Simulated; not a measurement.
# The cost of calculations on B3SiN3H7Cl

B3SiN3H7Cl (SMILES [SiH3]N1BNBNB1Cl) has 15 atoms, and is taken here as neutral and with spin multiplicity 1. A run at the CCSD(T)/def2-SVP level (155 basis functions) took 1.8 min, on 2 threads of an Intel Xeon at 2.5 GHz (Skylake/Cascade Lake).

Neighbour distances include: B–Cl 1.79 Å, Si–N 1.78 Å, B–N 1.42 to 1.44 Å, Si–H 1.49 Å. Single points, computed with an electronic-structure code. Hardware for each run: 2 threads of an Intel Xeon at 2.5 GHz (Skylake/Cascade Lake).

| Method | Basis | Energy (hartree) | Correlation energy (hartree) | Wall time | Notes |
| --- | --- | --- | --- | --- | --- |
| MP2 | def2-TZVPP (368 functions) | −991.56770 | −1.20919 | 47 s | 16 frozen orbitals |
| CCSD(T) | def2-SVP (155 functions) | −990.89638 | −1.06381 | 1.8 min | 16 frozen orbitals |

No ratio is drawn from the two times, since the runs differ in settings.

Another geometry was used too. Neighbour distances include: B–Cl 1.74 Å, Si–N 1.76 Å, B–N 1.41 to 1.43 Å, Si–H 1.46 Å. Single point, run with an electronic-structure code. Settings: def2-SVP (155 functions); no search from other starts. r²SCAN-D4 took 7.8 s on 2 threads of an Intel Xeon at 2.5 GHz (Skylake/Cascade Lake). Result: energy −992.41703 hartree, HOMO–LUMO gap 6.64 eV.

The CCSD(T)/def2-SVP run was launched with `dft run input.yaml --threads 2 --pin off --max-ram 5220MiB --events-out events.jsonl --progress --plain --runs-dir runs`.

Each time is the wall time of a single run on a shared host, where other jobs can slow it. The times of the program are those of a development build of December 2026. Unless noted, its times include a search for a lower state from other starts. The results hold for the settings shown, and need not be converged.
